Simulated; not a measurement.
# How long does RPA@HF take for CH4CrO3?

CH4CrO3 has 9 atoms, and is taken here as neutral and with spin multiplicity 3, which need not be its ground state. A run at the RPA@HF/def2-mTZVP level (136 basis functions) took 8.5 s, on 4 threads of an Arm Neoverse V1. Every run below took under a minute.

Neighbour distances: Cr–O 1.76 to 1.77 Å, Cr–C 1.60 Å, O–H 0.97 to 0.99 Å, C–H 1.11 Å. Single points, run with an electronic-structure code. Settings: def2-TZVP (193 functions); unrestricted; no search from other starts. Each run used 4 threads of an Arm Neoverse V1.
- PBE-D4 (started from an earlier run): 11 s; energy −1310.22724 hartree
- r²SCAN-D4 (started from an earlier run): 25 s; energy −1310.56772 hartree
- PBE0-D4: 21 s; energy −1310.17827 hartree

No ratio to PBE-D4 is drawn for r²SCAN-D4 or PBE0-D4, because of different settings or a start from an earlier run.

Another geometry was used too. Neighbour distances: Cr–O 1.68 to 1.87 Å, Cr–C 1.57 Å, O–H 1.05 to 1.11 Å, C–H 1.21 Å. The geometry need not be a minimum. Single point, run with an electronic-structure code. Settings: def2-mTZVP (136 functions); restricted open-shell; no search from other starts. RPA@HF (no frozen orbitals) took 8.5 s on 4 threads of an Arm Neoverse V1. Result: energy −1309.18980 hartree, correlation energy −1.34400 hartree.

The RPA@HF/def2-mTZVP run was launched with `dft run in.yaml --threads 4 --pin off --events-out ev --progress --plain --max-ram 3916MiB`.

Each time is the wall time of a single run on a shared host, where other jobs can slow it. The times of the program are those of a development build of December 2026. Results belong to these settings; their convergence is not shown here.
